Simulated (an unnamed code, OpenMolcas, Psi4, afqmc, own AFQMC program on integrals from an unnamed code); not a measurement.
# Timings for C2H6B: PBE and more

C2H6B (SMILES [BH]CC) has 9 atoms, and is taken here as neutral and with spin multiplicity 2.

Neighbour distances: C–C 1.52 Å, B–C 1.54 Å, C–H 1.09 to 1.10 Å, B–H 1.20 Å. Single points, computed with the unnamed code. Settings: def2-SVPD (108 functions); unrestricted. Each run used 1 thread of an Intel Xeon Platinum 8259CL (Cascade Lake).

| Method | Energy (hartree) | Correlation energy (hartree) | Wall time | Notes |
| --- | --- | --- | --- | --- |
| BLYP | −104.43244 | – | 11 s |  |
| PBE | −104.33930 | – | 12 s |  |
| r²SCAN | −104.43158 | – | 17 s |  |
| HF | −103.76479 | – | 7.2 s |  |
| BHLYP | −104.43961 | – | 15 s |  |
| CAM-B3LYP | −104.43293 | – | 19 s |  |
| PBE0 | −104.36704 | – | 14 s |  |
| B2PLYP | −104.37402 | – | 19 s | 3 frozen orbitals |
| MP2 | −104.13109 | −0.36631 | 6.0 s | 3 frozen orbitals |
| CCSD(T) | −104.18832 | −0.42353 | 77 s | 3 frozen orbitals |

No ratio to PBE is drawn for the higher levels, because of different settings or searches for a lower state. MP2 gives 86 % of the correlation energy of CCSD(T).

Another geometry was used too. Neighbour distances: C–C 1.53 Å, B–C 1.54 Å, C–H 1.10 to 1.12 Å, B–H 1.21 Å. Single point, run with afqmc (an in-house AFQMC program). Settings: def2-TZVP (129 functions); unrestricted; 17 correlated electrons; integrals made beforehand. AFQMC/CISD (phaseless, with the CISD trial state; statistical error 0.32 millihartree) result: energy −104.34535 hartree.

Neighbour distances: C–C 1.52 Å, B–C 1.54 Å, C–H 1.09 to 1.10 Å, B–H 1.20 Å. Single points, run with Psi4 1.11. Settings: unrestricted. Each run used 1 thread of an Intel Xeon 6975P-C (Granite Rapids).

| Method | Basis | Energy (hartree) | Correlation energy (hartree) | Dipole (D) | Notes |
| --- | --- | --- | --- | --- | --- |
| r²SCAN-D4 | def2-SVP (72 functions) | −104.42812 | – | 1.21 | density fitting |
| HSE06 | def2-SVPD (108 functions) | −104.37612 | – | 1.20 | also forces |
| DSD-PBEP86 | def2-SVPD (108 functions) | −104.25498 | – | – | 3 frozen orbitals |
| MP3 | def2-SVPD (108 functions) | −104.16983 | −0.40504 | – | 3 frozen orbitals |

The geometry is the same as just above. Single points, computed with OpenMolcas 26.06. Settings: def2-SVPD (108 functions); unrestricted. Each one ran with 1 thread of an Arm Neoverse V1.

| Method | Energy (hartree) | Dipole (D) | Notes |
| --- | --- | --- | --- |
| PBE | −104.33930 | 1.26 | also forces |
| r²SCAN | −104.43157 | 1.20 |  |
| HF | −103.76479 | 1.01 | also forces |
| PBE0 | −104.36704 | 1.20 | also forces |

No ratio to PBE is drawn for r²SCAN or PBE0, because of different settings or possibly different loads on the hosts.

The AFQMC/CISD/def2-TZVP run was launched with `afqmc ham --method phaseless --trial cisd --walkers 700 --populations 10 --least-time 60 --time-step 0.005 --steps-per-block 50 --equilibration-blocks 28 --max-blocks 4000 --target-error 0.00024 --factor-cut 1e-05 --start spin_pure --seed 4640 --release-times 0.24,0.5,1 --release-step 0.02 --release-every 4 --taylor-order 6`.

Each time is the wall time of a single run on a host shared with other jobs, which makes it rough. The unnamed code was a development build of December 2026, and later builds may differ in speed. Unless noted, its times include a search for a lower state from other starts. The results hold for the settings shown, and need not be converged.
